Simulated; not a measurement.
# What HF and r²SCAN cost for CLiSSn

CLiSSn has 4 atoms, and is taken here with a charge of +1 and with spin multiplicity 1. A run at the r²SCAN-D4/def2-SVP level (67 basis functions) needed 1.3 s, on 2 threads of an Arm Neoverse V2.

Neighbour distances: Sn–C 2.12 Å, Li–Sn 2.95 Å, C–S 1.57 Å, Li–C 2.27 Å. Single points, run with an electronic-structure code. Hardware for each run: 2 threads of an Arm Neoverse V2.
- r²SCAN-D4 (def2-SVP, 67 functions; no search from other starts; core potential): 1.3 s; energy −657.71533 hartree
- HF (STO-3G, 46 functions): 0.50 s; energy −6401.02049 hartree

No ratio is drawn from the two times, since the runs differ in settings.

The r²SCAN-D4/def2-SVP run was launched with `dft run input.yaml --threads 2 --pin off --max-ram 4350MiB --events-out events.jsonl --progress --plain --runs-dir runs`.

Times are wall-clock times, each measured once on a shared host, where other jobs can slow it. The times of the program are those of a development build of December 2026. Unless noted, its times include a search for a lower state from other starts. Results belong to these settings; their convergence is not shown here.
